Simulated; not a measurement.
How long does CCSD(T) take for C3H10OSi3?

C3H10OSi3 (SMILES C#C[SiH](OC)[SiH2][SiH3]) has 17 atoms, and is taken here as neutral and with spin multiplicity 1. A run at the CCSD(T)/def2-SVP level (160 basis functions) finished in 3.4 min, on 2 threads of an AMD EPYC (Zen 3).

Neighbour distances include: Si–Si 2.34 Å, Si–O 1.67 Å, Si–C 1.84 Å, C–O 1.40 Å. Single points, computed with an electronic-structure code. Hardware for each run: 2 threads of an AMD EPYC (Zen 3).

Method   Basis                       Energy (hartree)  Correlation energy (hartree)  Wall time  Notes
MP2      def2-TZVPP (390 functions)  −1062.25408       −1.08093                      79 s       19 frozen orbitals
CCSD(T)  def2-SVP (160 functions)    −1061.62389       −0.98698                      3.4 min    19 frozen orbitals

No ratio is drawn from the two times, since the runs differ in settings.

Another geometry was used too. Neighbour distances include: Si–Si 2.30 to 2.32 Å, Si–O 1.63 Å, Si–C 1.86 Å, C–O 1.39 Å. Single point, run with an electronic-structure code. Settings: def2-SVP (160 functions); no search from other starts. r²SCAN-D4 took 13 s on 2 threads of an AMD EPYC (Zen 3). Result: energy −1063.37549 hartree, HOMO–LUMO gap 5.30 eV.

The CCSD(T)/def2-SVP run was launched with:
    dft run input.yaml --threads 2 --pin off --max-ram 5220MiB --events-out events.jsonl --progress --plain --runs-dir runs

Each time is the wall time of a single run on a shared host, where other jobs can slow it. The times of the program are those of a development build of December 2026. Unless noted, its times include a search for a lower state from other starts. The results hold for the settings shown, and need not be converged.
